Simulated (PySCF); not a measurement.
# C6H9 at 2 levels of theory: results, times and hardware

C6H9 (SMILES CCC[c+]1cc1) has 15 atoms, and is taken here with a charge of +1 and with spin multiplicity 1. An NMR calculation at the PBE0/pcSseg-1 level (147 basis functions) took 11 s in PySCF, on 1 thread of an AMD EPYC 9R45 (Zen 5).

Neighbour distances: C–C 1.36 to 1.53 Å, C–H 1.07 to 1.10 Å. NMR calculations with field gradients, computed with PySCF 2.14.0 (with in-house routines). Settings: density fitting. Hardware for each run: 1 thread of an AMD EPYC 9R45 (Zen 5).
- BLYP (MINI, 39 functions; also a triplet excitation): 3.1 s; mean C shielding 126.4 ppm, mean H shielding 25.81 ppm, HOMO–LUMO gap 2.93 eV
- PBE0 (pcSseg-1, 147 functions; also fields on a grid): 11 s; mean C shielding 80.8 ppm, mean H shielding 27.51 ppm, HOMO–LUMO gap 6.57 eV

No cost ratio is given, since the runs differ in settings.

Times are wall-clock times, each measured once on a host shared with other jobs, which makes it rough. The results hold for the settings shown, and need not be converged.
